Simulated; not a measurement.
# The cost of calculations on ZrH2OBrClF2

ZrH2OBrClF2 has 8 atoms, and is taken here as neutral and with spin multiplicity 1. A geometry optimisation at the B3LYP-D4/def2-SVP level (133 basis functions) finished in 50 s, on 4 threads of an Arm Neoverse V1. Every run below took under a minute.

Neighbour distances at the start: Zr–Br 2.66 Å, Zr–Cl 2.35 Å, Zr–F 1.88 to 1.89 Å, O–H 0.97 to 0.99 Å. No bond of normal length joins ZrBrClF2 and H2O, which come within 2.75 Å. Geometry optimisation, run with an electronic-structure code. Settings: def2-SVP (133 functions); core potential. B3LYP-D4 took 50 s on 4 threads of an Arm Neoverse V1. Result: energy −3357.27891 hartree, dipole 4.82 D.

Neighbour distances at the start: Zr–Br 2.67 Å, Zr–Cl 2.36 Å, Zr–F 1.88 to 1.89 Å, O–H 0.95 to 0.97 Å. No bond of normal length joins ZrBrClF2 and H2O, which come within 2.76 Å. Geometry optimisation, computed with an electronic-structure code. Settings: def2-SVP (133 functions); core potential. HF took 36 s on 2 threads of an Intel Xeon 6975P-C (Granite Rapids). Result: energy −3353.03458 hartree, dipole 5.93 D.

The B3LYP-D4 run was launched with `dft run input.yaml --threads 4 --pin off --max-ram 5120MiB --backend cpu --events-out ev --progress --plain --runs-dir out`.

Times are wall-clock times, each measured once on a host shared with other jobs, which makes it rough. The times of the program are those of a development build of December 2026. Unless noted, its times include a search for a lower state from other starts. The results hold for the settings shown, and need not be converged.
